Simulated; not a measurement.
# C4H6OSSe: results and run times by method

C4H6OSSe (SMILES CC(=S)C([SeH])C=O) has 13 atoms, and is taken here as neutral and with spin multiplicity 1. A run at the CCSD(T)/def2-SVP level (150 basis functions) finished in 40 s, on 4 threads of an Arm Neoverse V2. Every run below took under a minute.

Neighbour distances include: C–Se 2.00 Å, C–S 1.64 Å, C–O 1.20 Å, C–C 1.50 to 1.52 Å. Single points, computed with an electronic-structure code. Each one ran with 4 threads of an Arm Neoverse V2.

| Method | Basis | Energy (hartree) | Correlation energy (hartree) | Wall time | Notes |
| --- | --- | --- | --- | --- | --- |
| MP2 | def2-TZVPP (329 functions) | −3028.59698 | −1.33331 | 9.9 s | 19 frozen orbitals |
| CCSD(T) | def2-SVP (150 functions) | −3027.74650 | −1.18111 | 40 s | 19 frozen orbitals |

No cost ratio is given, since the runs differ in settings.

Another geometry was used too. Neighbour distances include: C–Se 2.01 Å, C–S 1.63 Å, C–O 1.19 Å, C–C 1.48 to 1.51 Å. Single point, run with an electronic-structure code. Settings: def2-SVP (150 functions); no search from other starts. r²SCAN-D4 took 1.9 s on 4 threads of an Arm Neoverse V2. Result: energy −3030.22315 hartree.

The CCSD(T)/def2-SVP run was launched with `dft run input.yaml --threads 4 --pin off --max-ram 7830MiB --events-out events.jsonl --progress --plain --runs-dir runs`.

Each time is the wall time of a single run on a host shared with other jobs, which makes it rough. The times of the program are those of a development build of December 2026. Unless noted, its times include a search for a lower state from other starts. The results hold for the settings shown, and need not be converged.
